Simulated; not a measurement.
# What r²SCAN and PBE0 cost for GaSi2H5F

GaSi2H5F has 9 atoms, and is taken here with a charge of +1 and with spin multiplicity 3, which need not be its ground state. A run at the PBE0/def2-TZVPD level (225 basis functions) took 57 s, on 2 threads of an Arm Neoverse V2. Every run below took under a minute.

Neighbour distances: Ga–F 2.10 Å, Si–Si 2.35 Å, Si–F 1.76 Å, Si–H 1.48 to 1.49 Å. Single point, run with an electronic-structure code. Settings: def2-TZVPD (225 functions); unrestricted. PBE0 took 57 s on 2 threads of an Arm Neoverse V2. Result: energy −2605.79009 hartree.

Another geometry was used too. Neighbour distances: Ga–F 2.09 Å, Si–Si 2.35 Å, Si–F 1.99 Å, Si–H 1.46 to 1.47 Å. Single point, run with an electronic-structure code. Settings: def2-SVP (107 functions); unrestricted; no search from other starts. r²SCAN-D4 took 23 s on 2 threads of an Arm Neoverse V2. Result: energy −2605.69253 hartree.

The PBE0/def2-TZVPD run was launched with `dft run input.yaml --threads 2 --pin off --max-ram 4350MiB --events-out events.jsonl --progress --plain --runs-dir runs`.

Each time is the wall time of a single run on a host shared with other jobs, which makes it rough. The times of the program are those of a development build of December 2026. Unless noted, its times include a search for a lower state from other starts. The results hold for the settings shown, and need not be converged.
